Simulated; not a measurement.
# The cost of calculations on C2HSi

C2HSi has 4 atoms, and is taken here as neutral and with spin multiplicity 2. A run at the CCSD(T)/def2-QZVPP level (214 basis functions) finished in 46 s, on 4 threads of an Arm Neoverse V1.

Neighbour distances: Si–C 1.80 Å, C–C 1.22 Å, C–H 1.07 Å. Single points, run with an electronic-structure code.

| Method | Basis | Energy (hartree) | Correlation energy (hartree) | Wall time | Hardware | Notes |
| --- | --- | --- | --- | --- | --- | --- |
| LDA | cc-pVDZ (51 functions) | −364.27763 | – | 1.1 s | 1 thread, Arm Neoverse V1 | unrestricted |
| PBE | cc-pVDZ (51 functions) | −365.91453 | – | 1.6 s | 1 thread, Arm Neoverse V1 | unrestricted |
| B97M-V | cc-pVDZ (51 functions) | −366.09481 | – | 8.0 s | 1 thread, Arm Neoverse V1 | unrestricted |
| r²SCAN | cc-pVDZ (51 functions) | −366.08633 | – | 4.6 s | 1 thread, Arm Neoverse V1 | unrestricted |
| HF | cc-pVDZ (51 functions) | −365.13419 | – | 1.1 s | 1 thread, Arm Neoverse V1 | unrestricted |
| B3LYP | cc-pVDZ (51 functions) | −366.18436 | – | 2.3 s | 1 thread, Arm Neoverse V1 | unrestricted |
| PBE0 | cc-pVDZ (51 functions) | −365.94339 | – | 1.8 s | 1 thread, Arm Neoverse V1 | unrestricted |
| ωB97M-V | cc-pVDZ (51 functions) | −366.11681 | – | 8.0 s | 1 thread, Arm Neoverse V1 | unrestricted |
| B2PLYP | cc-pVDZ (51 functions) | −365.95946 | – | 2.5 s | 1 thread, Arm Neoverse V1 | 7 frozen orbitals; unrestricted |
| MP2 | STO-3G (20 functions) | −360.96289 | −0.13126 | 0.21 s | 1 thread, Arm Neoverse V1 | 7 frozen orbitals; unrestricted; no search from other starts; also forces |
| RPA@PBE | cc-pVDZ (51 functions) | −365.62060 | −0.51449 | 2.4 s | 1 thread, Arm Neoverse V1 | 7 frozen orbitals; unrestricted |
| MRCISD+Q(9,9) | cc-pVDZ (51 functions) | −365.48029 | – | 20 s | 1 thread, Arm Neoverse V1 | frozen core; restricted open-shell |
| BCCD | cc-pVDZ (51 functions) | −365.46424 | −0.33004 | 5.5 s | 1 thread, Arm Neoverse V1 | 7 frozen orbitals; unrestricted |
| CCSD(T) | cc-pVDZ (51 functions) | −365.48023 | −0.34603 | 5.5 s | 1 thread, Arm Neoverse V1 | 7 frozen orbitals; unrestricted |
| CCSD(T) | def2-TZVPP (118 functions) | −365.57696 | −0.41254 | 11 s | 1 × NVIDIA H100 + 2 threads, AMD EPYC 7R13 (Zen 3) | 7 frozen orbitals; unrestricted |
| CCSD(T) | def2-QZVPP (214 functions) | −365.60948 | −0.43393 | 46 s | 4 threads, Arm Neoverse V1 | 7 frozen orbitals; unrestricted |
| CCSDT(Q) | cc-pVDZ (51 functions) | −365.48299 | −0.34880 | 70 s | 1 thread, Arm Neoverse V1 | 7 frozen orbitals; unrestricted |

No ratio to PBE/cc-pVDZ is drawn for the higher levels, because of different hardware or settings or searches for a lower state. ⟨S²⟩ of the unrestricted determinant reaches 1.09, against 0.75 for a pure spin state. CCSDT(Q)/cc-pVDZ lies 2.76 millihartree below CCSD(T)/cc-pVDZ. The T1 diagnostic reaches 0.048, so coupled cluster is less dependable here than usual.

The CCSD(T)/def2-QZVPP run was launched with `dft run in.yaml --threads 4 --pin off --events-out ev --progress --plain --max-ram 9574MiB`.

Each time is the wall time of a single run on a shared host, where other jobs can slow it. Other jobs may have used the GPU too. The program was a development build of December 2026, and later builds may differ in speed. Unless noted, its times include a search for a lower state from other starts. The results hold for the settings shown, and need not be converged.
